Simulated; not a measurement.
# How long does CCSD(T) take for BH4SO?

BH4SO has 7 atoms, and is taken here with a charge of +1 and with spin multiplicity 1. A run at the CCSD(T)/def2-TZVPP level (160 basis functions) needed 13 s, on 2 threads of an Intel Xeon Platinum 8259CL (Cascade Lake). Every run below took under a minute.

Neighbour distances include: B–S 1.74 Å, B–O 1.47 Å, S–H 1.35 Å, O–H 0.97 Å. Single points, run with an electronic-structure code. Settings: def2-TZVPP (160 functions). Hardware for each run: 2 threads of an Intel Xeon Platinum 8259CL (Cascade Lake).
- PBE-D4: 1.3 s; energy −500.18837 hartree
- r²SCAN-D4: 2.1 s; energy −500.40144 hartree
- B3LYP-D4: 1.7 s; energy −500.51392 hartree
- PBE0-D4: 1.6 s; energy −500.22964 hartree, HOMO–LUMO gap 7.33 eV
- ωB97M-V: 4.6 s; energy −500.41900 hartree
- CCSD(T) (7 frozen orbitals): 13 s; energy −499.81485 hartree, correlation energy −0.56814 hartree

With matching settings and hardware, r²SCAN-D4 took about 1.7 times as long as PBE-D4, ωB97M-V about 3.5 times and CCSD(T) about 9.6 times.

The CCSD(T) run was launched with `dft run in.yaml --threads 2 --pin off --events-out ev --progress --plain --max-ram 4352MiB`.

Each time is the wall time of a single run on a shared host, where other jobs can slow it. The program was a development build of December 2026, and later builds may differ in speed. Unless noted, its times include a search for a lower state from other starts. Results belong to these settings; their convergence is not shown here.
